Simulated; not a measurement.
C2H6FNO2: results and run times by method

C2H6FNO2 (SMILES COC(N)(O)F) has 12 atoms, and is taken here as neutral and with spin multiplicity 1. A run at the CCSD(T)/def2-TZVPP level (270 basis functions) took 5.4 min, on 4 threads of an Arm Neoverse V2. Every run below took under ten minutes.

Neighbour distances include: C–F 1.39 Å, C–O 1.37 to 1.42 Å, C–N 1.42 Å, O–H 0.96 Å. Single points, computed with an electronic-structure code. Each run used 4 threads of an Arm Neoverse V2.

Method     Basis                       Energy (hartree)  Correlation energy (hartree)  HOMO–LUMO gap (eV)  Dipole (D)  Wall time  Notes
PBE-D4     def2-TZVPP (270 functions)  −384.62964        –                             6.82                0.92        2.4 s      also forces
r²SCAN-D4  def2-TZVPP (270 functions)  −384.85534        –                             7.98                0.96        4.7 s      also forces
B3LYP-D4   def2-TZVPP (270 functions)  −385.05685        –                             8.64                0.98        4.3 s      also forces
PBE0-D4    def2-TZVPP (270 functions)  −384.63960        –                             9.29                –           2.8 s
ωB97X-V    def2-TZVPP (270 functions)  −384.92198        –                             13.71               –           7.0 s
B2PLYP     def2-TZVPP (270 functions)  −384.77842        –                             –                   –           5.5 s      6 frozen orbitals
MP2        def2-QZVPP (522 functions)  −384.41018        −1.37373                      –                   –           25 s       6 frozen orbitals
CCSD(T)    def2-TZVPP (270 functions)  −384.36573        −1.34654                      –                   –           5.4 min    6 frozen orbitals

On like hardware and at like settings, r²SCAN-D4/def2-TZVPP took about 2.0 times as long as PBE-D4/def2-TZVPP, and B3LYP-D4/def2-TZVPP about 1.8 times. No ratio to PBE-D4/def2-TZVPP is drawn for the other higher levels, since the runs differ in settings.

The CCSD(T)/def2-TZVPP run was launched with:
    dft run in.yaml --threads 4 --pin off --events-out ev --progress --plain --max-ram 10444MiB

Times are wall-clock times, each measured once on a shared host, where other jobs can slow it. The program was a development build of December 2026, and later builds may differ in speed. Unless noted, its times include a search for a lower state from other starts. The results hold for the settings shown, and need not be converged.
